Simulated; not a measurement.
# The cost of calculations on C2H5FSi

C2H5FSi (SMILES C#C[SiH3].F) has 9 atoms, and is taken here as neutral and with spin multiplicity 1. A run at the r²SCAN-D4/def2-SVP level (85 basis functions) needed 2.0 s, on 2 threads of an Arm Neoverse N1. Every run below took under ten seconds.

Neighbour distances include: Si–C 1.86 Å, C–C 1.21 Å, Si–H 1.46 Å, F–H 0.95 Å. No bond of normal length joins C2H4Si and HF, which come within 2.01 Å. Single points, run with an electronic-structure code. Each run used 2 threads of an Arm Neoverse N1.
- r²SCAN-D4 (def2-SVP, 85 functions; no search from other starts): 2.0 s; energy −468.12244 hartree
- HF (STO-3G, 29 functions): 0.16 s; energy −461.22636 hartree

No cost ratio is given, since the runs differ in settings.

The r²SCAN-D4/def2-SVP run was launched with `dft run input.yaml --threads 2 --pin off --max-ram 4350MiB --events-out events.jsonl --progress --plain --runs-dir runs`.

Each time is the wall time of a single run on a host shared with other jobs, which makes it rough. The times of the program are those of a development build of December 2026. Unless noted, its times include a search for a lower state from other starts. The results hold for the settings shown, and need not be converged.
